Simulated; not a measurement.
# VHO4: results and run times by method

VHO4 has 6 atoms, and is taken here with a charge of −2 and with spin multiplicity 1. A run at the MP2/def2-SVPD level finished in 34 s, on 1 thread of an Arm Neoverse V2.

Neighbour distances: V–O 1.60 to 2.32 Å, V–H 2.00 Å, O–H 0.96 Å. Single point with forces, computed with an electronic-structure code. Settings: def2-SVPD. PBE0-D4 took 11 s on 1 thread of an Arm Neoverse V1. Result: energy −1244.61770 hartree.

Another geometry was used too. Neighbour distances: V–O 1.67 to 2.15 Å, V–H 2.04 Å, O–H 0.97 Å. Single point with forces, run with an electronic-structure code. Settings: def2-SVPD. MP2 took 34 s on 1 thread of an Arm Neoverse V2. Result: energy −1243.75314 hartree, correlation energy −1.41403 hartree.

The MP2 run was launched with `dft run input.yaml --threads 1 --pin off --max-ram 2560MiB --backend cpu --events-out ev --progress --plain --runs-dir out`.

Times are wall-clock times, each measured once on a shared host, where other jobs can slow it. The program was a development build of December 2026, and later builds may differ in speed. Unless noted, its times include a search for a lower state from other starts. Results belong to these settings; their convergence is not shown here.
